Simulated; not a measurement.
# How long does r²SCAN take for CH3BGa?

CH3BGa has 6 atoms, and is taken here with a charge of −1 and with spin multiplicity 1. A run at the r²SCAN-D4/def2-SVPD level (102 basis functions) took 6.0 s, on 1 thread of an Arm Neoverse N1. Every run below took under ten seconds.

Neighbour distances: Ga–C 1.27 Å, Ga–B 1.34 Å, B–C 1.85 Å, Ga–H 1.18 to 1.26 Å. Single points, run with an electronic-structure code. Each run used 1 thread of an Arm Neoverse N1.

| Method | Basis | Energy (hartree) | Wall time | Notes |
| --- | --- | --- | --- | --- |
| r²SCAN-D4 | def2-SVPD (102 functions) | −1987.82965 | 6.0 s | no search from other starts |
| HF | STO-3G (31 functions) | −1963.01244 | 1.3 s |  |

No cost ratio is given, since the runs differ in settings.

The r²SCAN-D4/def2-SVPD run was launched with `dft run input.yaml --threads 1 --pin off --max-ram 2610MiB --events-out events.jsonl --progress --plain --runs-dir runs`.

Times are wall-clock times, each measured once on a host shared with other jobs, which makes it rough. The times of the program are those of a development build of December 2026. Unless noted, its times include a search for a lower state from other starts. Results belong to these settings; their convergence is not shown here.
